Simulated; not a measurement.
# The cost of calculations on C16H10Se4

C16H10Se4 (SMILES c1c[se]c(-c2ccc(-c3ccc(-c4ccc[se]4)[se]3)[se]2)c1) has 30 atoms, and is taken here as neutral and with spin multiplicity 3, which need not be its ground state. A run at the PBE0-D4/def2-TZVP level (748 basis functions) took 13 s, on one NVIDIA H100 GPU and 2 threads of an AMD EPYC 7R13 (Zen 3). Every run below took under a minute.

Neighbour distances: C–Se 1.87 to 1.90 Å, C–C 1.38 to 1.44 Å, C–H 1.10 Å. Single points, computed with an electronic-structure code. Settings: def2-TZVP (748 functions); unrestricted; no search from other starts; density fitting. Each one ran with one NVIDIA H100 GPU and 2 threads of an AMD EPYC 7R13 (Zen 3).

| Method | Energy (hartree) | Wall time | Notes |
| --- | --- | --- | --- |
| PBE-D4 | −10219.90991 | 7.5 s | started from an earlier run |
| PBE0-D4 | −10220.23160 | 13 s |  |

No cost ratio is given, since the runs differ in settings.

The PBE0-D4 run was launched with `dft run in.yaml --threads 2 --pin off --events-out ev --progress --plain --max-ram 32768MiB --backend cuda --devices 0, --max-vram 18GiB`.

Times are wall-clock times, each measured once on a shared host, where other jobs can slow it. Other jobs may have used the GPU too. The program was a development build of December 2026, and later builds may differ in speed. Results belong to these settings; their convergence is not shown here.
